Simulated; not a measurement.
# What HF and r²SCAN cost for CHBrFSi

CHBrFSi (SMILES F[SiH]=[C+]Br) has 5 atoms, and is taken here with a charge of +1 and with spin multiplicity 1. A run at the r²SCAN-D4/def2-SVP level (83 basis functions) took 8.8 s, on 1 thread of an Intel Xeon at 2.5 GHz (Skylake/Cascade Lake). Every run below took under ten seconds.

Neighbour distances: C–Br 1.78 Å, Si–F 1.57 Å, Si–C 1.85 Å, Si–H 1.45 Å. Single points, computed with an electronic-structure code. Hardware for each run: 1 thread of an Intel Xeon at 2.5 GHz (Skylake/Cascade Lake).
- r²SCAN-D4 (def2-SVP, 83 functions; no search from other starts): 8.8 s; energy −3001.16652 hartree, HOMO–LUMO gap 0.30 eV
- HF (STO-3G, 38 functions): 1.7 s; energy −2965.92880 hartree

No cost ratio is given, since the runs differ in settings. A busy host probably lengthened the run of r²SCAN-D4/def2-SVP.

The r²SCAN-D4/def2-SVP run was launched with `dft run input.yaml --threads 1 --pin off --max-ram 2610MiB --events-out events.jsonl --progress --plain --runs-dir runs`.

Each time is the wall time of a single run on a host shared with other jobs, which makes it rough. The program was a development build of December 2026, and later builds may differ in speed. Unless noted, its times include a search for a lower state from other starts. Results belong to these settings; their convergence is not shown here.
